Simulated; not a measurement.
# The cost of calculations on C2H6Al2

C2H6Al2 (SMILES C=[C]([AlH2])[AlH2]) has 10 atoms, and is taken here as neutral and with spin multiplicity 1. A run at the r²SCAN-D4/def2-SVP level (94 basis functions) finished in 7.2 s, on 1 thread of an AMD EPYC (Zen 3).

Neighbour distances: Al–C 2.00 Å, C–C 1.36 Å, Al–H 1.55 Å, C–H 1.09 Å. Single points, computed with an electronic-structure code. Each one ran with 1 thread of an AMD EPYC (Zen 3).
- r²SCAN-D4 (def2-SVP, 94 functions; no search from other starts): 7.2 s; energy −564.28721 hartree
- HF (STO-3G, 34 functions): 0.99 s; energy −556.25079 hartree

No ratio is drawn from the two times, since the runs differ in settings.

The r²SCAN-D4/def2-SVP run was launched with `dft run input.yaml --threads 1 --pin off --max-ram 2610MiB --events-out events.jsonl --progress --plain --runs-dir runs`.

Times are wall-clock times, each measured once on a host shared with other jobs, which makes it rough. The program was a development build of December 2026, and later builds may differ in speed. Unless noted, its times include a search for a lower state from other starts. Results belong to these settings; their convergence is not shown here.
